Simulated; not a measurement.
# PdSe6Br2: results and run times by method

The system is a periodic cell of composition PdSe6Br2. A run at the r²SCAN level (9 atoms, 6×4×4 k mesh) took 81 s, on 2 threads of an AMD EPYC 9R45 (Zen 5).

Cell: 9 atoms, space group P-1, edges of 5.183, 7.776 and 8.257 Å, angles of 65.4°, 80° and 85.6°, 33.11 Å³ per atom. Single points with forces and stress, computed with an electronic-structure code. Settings: no spin polarisation.

| Method | Basis | k mesh | Gap (eV) | Pressure (GPa) | Largest force (eV/Å) | Wall time | Hardware | Notes |
| --- | --- | --- | --- | --- | --- | --- | --- | --- |
| PBE | PAW, 420 eV | 4×4×4 | 1.07 | −0.2 | 0.063 | 15 s | 4 threads, AMD EPYC 7R43 (Zen 3) |  |
| r²SCAN | PAW, 500 eV | 6×4×4 | 1.32 | −1.5 | 0.372 | 81 s | 2 threads, AMD EPYC 9R45 (Zen 5) | also Bader charges and fields on a grid |

No ratio is drawn from the two times, since the runs differ in hardware and settings.

The r²SCAN run was launched with `dft run input.yaml --threads 2 --pin off --max-ram 4096MiB --backend cpu --events-out ev --progress --plain --runs-dir out`.

Times are wall-clock times, each measured once on a shared host, where other jobs can slow it. The times of the program are those of a development build of December 2026. Gaps are read on the k mesh, which can miss the band edges. Results belong to these settings; their convergence is not shown here.
